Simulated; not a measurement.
# Timings for C3H7LiZn: HF and r²SCAN

C3H7LiZn has 12 atoms, and is taken here as neutral and with spin multiplicity 1. A run at the r²SCAN-D4/def2-SVP level (117 basis functions) needed 2.0 s, on 2 threads of an Intel Xeon at 2.7 GHz. Every run below took under ten seconds.

Neighbour distances: Li–Zn 2.52 Å, C–C 1.53 Å, Li–C 1.91 to 2.52 Å, C–H 1.09 to 1.11 Å. Single points, run with an electronic-structure code. Hardware for each run: 2 threads of an Intel Xeon at 2.7 GHz.

| Method | Basis | Energy (hartree) | Wall time | Notes |
| --- | --- | --- | --- | --- |
| r²SCAN-D4 | def2-SVP (117 functions) | −1904.94247 | 2.0 s | no search from other starts |
| HF | STO-3G (45 functions) | −1880.83862 | 1.1 s |  |

No cost ratio is given, since the runs differ in settings.

The r²SCAN-D4/def2-SVP run was launched with `dft run input.yaml --threads 2 --pin off --max-ram 4350MiB --events-out events.jsonl --progress --plain --runs-dir runs`.

Each time is the wall time of a single run on a shared host, where other jobs can slow it. The times of the program are those of a development build of December 2026. Unless noted, its times include a search for a lower state from other starts. Results belong to these settings; their convergence is not shown here.
